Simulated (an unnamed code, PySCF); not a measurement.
# C4H4O2: results and run times by method

C4H4O2 (SMILES C#CCC(=O)O) has 10 atoms, and is taken here as neutral and with spin multiplicity 1. A run at the CCSD(T)/def2-TZVPP level (242 basis functions) finished in 2.1 min in the unnamed code, on 4 threads of an Arm Neoverse V2.

Neighbour distances: C–O 1.20 to 1.33 Å, C–C 1.20 to 1.51 Å, O–H 0.97 Å, C–H 1.06 to 1.10 Å. Single points, run with the unnamed code. Each one ran with 4 threads of an Arm Neoverse V2.

| Method | Basis | Energy (hartree) | Correlation energy (hartree) | HOMO–LUMO gap (eV) | Dipole (D) | Wall time | Notes |
| --- | --- | --- | --- | --- | --- | --- | --- |
| PBE-D4 | def2-TZVPP (242 functions) | −305.00261 | – | 5.27 | 1.10 | 1.8 s | also forces |
| r²SCAN-D4 | def2-TZVPP (242 functions) | −305.18595 | – | 5.83 | 1.16 | 3.4 s | also forces |
| PBE0-D4 | def2-TZVPP (242 functions) | −305.00671 | – | 7.84 | – | 2.0 s |  |
| ωB97M-V | def2-TZVPP (242 functions) | −305.25014 | – | 12.41 | 1.24 | 8.0 s | also forces |
| ωB97X-V | def2-TZVPP (242 functions) | −305.25187 | – | 12.64 | – | 5.5 s |  |
| B2PLYP | def2-TZVPP (242 functions) | −305.12157 | – | – | – | 4.5 s | 6 frozen orbitals |
| MP2 | def2-QZVPP (462 functions) | −304.77813 | −1.16128 | – | – | 16 s | 6 frozen orbitals |
| CCSD(T) | def2-TZVPP (242 functions) | −304.75433 | −1.15063 | – | – | 2.1 min | 6 frozen orbitals |

With matching settings and hardware, r²SCAN-D4/def2-TZVPP took about 1.9 times as long as PBE-D4/def2-TZVPP, and ωB97M-V/def2-TZVPP about 4.5 times. No ratio to PBE-D4/def2-TZVPP is drawn for the other higher levels, since the runs differ in settings.

Another geometry was used too. Neighbour distances: C–O 1.19 to 1.34 Å, C–C 1.20 to 1.51 Å, O–H 0.97 Å, C–H 1.06 to 1.10 Å. Single point, computed with PySCF 2.14.0. Settings: cc-pVDZ (104 functions), G₀W₀@BLYP. Result: HOMO–LUMO gap 12.39 eV.

The GW gap is that between quasiparticle levels.

The CCSD(T)/def2-TZVPP run was launched with `dft run in.yaml --threads 4 --pin off --events-out ev --progress --plain --max-ram 10444MiB`.

Times are wall-clock times, each measured once on a shared host, where other jobs can slow it. The times of the unnamed code are those of a development build of December 2026. Unless noted, its times include a search for a lower state from other starts. Results belong to these settings; their convergence is not shown here.
